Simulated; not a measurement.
# Si2H4: results and run times by method

Si2H4 has 6 atoms, and is taken here with a charge of −1 and with spin multiplicity 2. A run at the CCSD(T)/def2-TZVPD level (122 basis functions) finished in 7.0 s, on 4 threads of an Arm Neoverse V1, building on an earlier run.

Neighbour distances: Si–Si 2.17 Å, Si–H 1.49 Å. Single points, run with an electronic-structure code. Settings: def2-TZVPD (122 functions); unrestricted. Hardware for each run: 4 threads of an Arm Neoverse V1.
- PBE-D4 (no search from other starts; started from an earlier run): 1.1 s; energy −581.05370 hartree
- r²SCAN-D4 (no search from other starts; started from an earlier run): 2.6 s; energy −581.29881 hartree
- PBE0-D4: 1.3 s; energy −581.10949 hartree
- CCSD(T) (10 frozen orbitals; no search from other starts; started from an earlier run): 7.0 s; energy −580.43587 hartree, correlation energy −0.30288 hartree

No ratio to PBE-D4 is drawn for r²SCAN-D4, PBE0-D4 or CCSD(T), because of different settings or a start from an earlier run. The highest filled level lies above zero in at least one run, where the extra charge is then held only by the finite basis.

The CCSD(T) run was launched with `dft run in.yaml --threads 4 --pin off --events-out ev --progress --plain --max-ram 3916MiB`.

Each time is the wall time of a single run on a shared host, where other jobs can slow it. The times of the program are those of a development build of December 2026. Unless noted, its times include a search for a lower state from other starts. Results belong to these settings; their convergence is not shown here.
